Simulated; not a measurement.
# How long does CCSD(T) take for CH10BNO?

CH10BNO has 14 atoms, and is taken here as neutral and with spin multiplicity 1. A run at the CCSD(T)/def2-TZVPP level (264 basis functions) finished in 3.5 min, on 3 threads of an Intel Xeon at 2.3 GHz. Every run below took under five minutes.

Neighbour distances include: B–O 1.64 Å, B–C 1.61 Å, O–H 0.96 to 1.02 Å, N–H 1.01 to 1.02 Å. No bond of normal length joins CH7BO and NH3, which come within 1.63 Å. The geometry need not be a minimum. Single points, computed with an electronic-structure code. Hardware for each run: 3 threads of an Intel Xeon at 2.3 GHz.

| Method | Basis | Energy (hartree) | Correlation energy (hartree) | HOMO–LUMO gap (eV) | Wall time | Notes |
| --- | --- | --- | --- | --- | --- | --- |
| BLYP-D4 | def2-TZVPP (264 functions) | −198.97417 | – | – | 2.4 s |  |
| PBE-D4 | def2-TZVPP (264 functions) | −198.79046 | – | – | 2.5 s |  |
| B97M-V | def2-TZVPP (264 functions) | −199.02215 | – | – | 7.5 s |  |
| r²SCAN-D4 | def2-TZVPP (264 functions) | −198.93107 | – | – | 3.8 s |  |
| HF | STO-3G (30 functions) | −195.17337 | – | – | 0.26 s |  |
| B3LYP-D4 | def2-TZVPP (264 functions) | −199.07658 | – | – | 3.1 s |  |
| PBE0-D4 | def2-TZVPP (264 functions) | −198.81404 | – | 7.44 | 3.3 s |  |
| ωB97M-V | def2-TZVPP (264 functions) | −198.93801 | – | – | 7.0 s |  |
| PBE-QIDH | def2-TZVPP (264 functions) | −198.78579 | – | – | 6.5 s | 4 frozen orbitals |
| MP2 | def2-QZVPP (528 functions) | −198.64314 | −0.86658 | – | 45 s | 4 frozen orbitals |
| RPA@PBE | def2-TZVPP (264 functions) | −199.07636 | −1.34982 | – | 7.0 s | 4 frozen orbitals |
| CCSD(T) | def2-TZVPP (264 functions) | −198.65226 | −0.88536 | – | 3.5 min | 4 frozen orbitals |

On like hardware and at like settings, ωB97M-V/def2-TZVPP took about 2.8 times as long as PBE-D4/def2-TZVPP, PBE-QIDH/def2-TZVPP about 2.6 times and RPA@PBE/def2-TZVPP about 2.8 times. No ratio to PBE-D4/def2-TZVPP is drawn for MP2/def2-QZVPP or CCSD(T)/def2-TZVPP, because of different settings or possibly different loads on the hosts.

The CCSD(T)/def2-TZVPP run was launched with `dft run in.yaml --threads 3 --pin off --events-out ev --progress --plain --max-ram 6092MiB`.

Each time is the wall time of a single run on a shared host, where other jobs can slow it. The times of the program are those of a development build of December 2026. Unless noted, its times include a search for a lower state from other starts. The results hold for the settings shown, and need not be converged.
